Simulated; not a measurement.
# TlGaBr4 at 2 levels of theory: results, times and hardware

The system is a crystal of composition TlGaBr4. A run at the r²SCAN level (6 atoms, 6×6×6 k mesh) needed 47 s, on 1 thread of an Arm Neoverse V2. Every run below took under five minutes.

Starting cell: 6 atoms, space group P4mm, edges of 6.234, 6.234 and 5.219 Å, angles of 90°, 33.80 Å³ per atom. Relaxation of cell and atoms, computed with an electronic-structure code. Settings: plane waves to 420 eV with PAW; a 6×6×6 k mesh; no spin polarisation. PBE took 3.7 min on 1 thread of an Arm Neoverse V2. Result: relaxed volume 32.95 Å³/atom, no gap.

Another cell: 6 atoms, edges of 6.065, 6.065 and 5.374 Å, angles of 90°, 32.95 Å³ per atom. Single point with forces and stress, run with an electronic-structure code. Settings: plane waves to 500 eV with PAW; a 6×6×6 k mesh; no spin polarisation. r²SCAN took 47 s on 1 thread of an Arm Neoverse V2. Result: no gap, pressure −1.2 GPa, largest force 0.012 eV/Å.

The r²SCAN run was launched with `dft run input.yaml --threads 1 --pin off --max-ram 2560MiB --backend cpu --events-out ev --progress --plain --runs-dir out`.

Each time is the wall time of a single run on a host shared with other jobs, which makes it rough. The program was a development build of December 2026, and later builds may differ in speed. The results hold for the settings shown, and need not be converged.
